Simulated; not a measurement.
# What PBE and r²SCAN cost for Be2Zn3Te3

The system is a crystal of composition Be2Zn3Te3. A run at the r²SCAN level (8 atoms, 8×8×4 k mesh) finished in 46 s, on 1 thread of an Intel Xeon Gold 6455B (Sapphire Rapids).

Cell: 8 atoms, space group P-4m2, edges of 4.079, 4.079 and 12.112 Å, angles of 90°, 25.19 Å³ per atom. Single points with forces and stress, run with an electronic-structure code. Settings: no spin polarisation. Hardware for each run: 1 thread of an Intel Xeon Gold 6455B (Sapphire Rapids).

| Method | Basis | k mesh | Gap (eV) | Pressure (GPa) | Largest force (eV/Å) | Wall time |
| --- | --- | --- | --- | --- | --- | --- |
| PBE | PAW, 420 eV | 6×6×2 | none | 0.0 | 0.023 | 13 s |
| r²SCAN | PAW, 500 eV | 8×8×4 | none | −1.0 | 0.184 | 46 s |

No ratio is drawn from the two times, since the runs differ in settings.

The r²SCAN run was launched with `dft run input.yaml --threads 1 --pin off --max-ram 2560MiB --backend cpu --events-out ev --progress --plain --runs-dir out`.

Times are wall-clock times, each measured once on a host shared with other jobs, which makes it rough. The times of the program are those of a development build of December 2026. The results hold for the settings shown, and need not be converged.
